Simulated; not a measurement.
# C4H12BP: results and run times by method

C4H12BP has 18 atoms, and is taken here as neutral and with spin multiplicity 3, which need not be its ground state. A run at the PBE0-D4/def2-TZVP level (264 basis functions) finished in 18 s, on 4 threads of an Arm Neoverse N1.

Neighbour distances: C–P 1.85 Å, B–P 1.88 Å, B–C 1.58 Å, C–H 1.10 to 1.11 Å. Single points, run with an electronic-structure code. Settings: def2-TZVP (264 functions); unrestricted; no search from other starts. Each run used 4 threads of an Arm Neoverse N1.
- PBE-D4 (started from an earlier run): 11 s; energy −525.41086 hartree
- r²SCAN-D4 (started from an earlier run): 20 s; energy −525.69291 hartree
- PBE0-D4: 18 s; energy −525.47707 hartree

No ratio to PBE-D4 is drawn for r²SCAN-D4 or PBE0-D4, because of different settings or a start from an earlier run.

The PBE0-D4 run was launched with `dft run in.yaml --threads 4 --pin off --events-out ev --progress --plain --max-ram 8704MiB`.

Times are wall-clock times, each measured once on a shared host, where other jobs can slow it. The times of the program are those of a development build of December 2026. Results belong to these settings; their convergence is not shown here.
